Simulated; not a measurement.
# LiMgHSeO2: results and run times by method

LiMgHSeO2 has 6 atoms, and is taken here as neutral and with spin multiplicity 1. A run at the r²SCAN-D4/def2-SVP level (92 basis functions) needed 1.1 s, on 2 threads of an AMD EPYC 9R45 (Zen 5).

Neighbour distances include: Se–O 1.81 Å, Li–Se 2.48 Å, Mg–O 1.86 to 1.90 Å, Li–Mg 2.59 Å. Single points, computed with an electronic-structure code. Hardware for each run: 2 threads of an AMD EPYC 9R45 (Zen 5).
- r²SCAN-D4 (def2-SVP, 92 functions; no search from other starts): 1.1 s; energy −2759.70407 hartree
- HF (STO-3G, 43 functions): 0.12 s; energy −2726.38514 hartree

No ratio is drawn from the two times, since the runs differ in settings.

The r²SCAN-D4/def2-SVP run was launched with `dft run input.yaml --threads 2 --pin off --max-ram 4350MiB --events-out events.jsonl --progress --plain --runs-dir runs`.

Each time is the wall time of a single run on a shared host, where other jobs can slow it. The times of the program are those of a development build of December 2026. Unless noted, its times include a search for a lower state from other starts. Results belong to these settings; their convergence is not shown here.
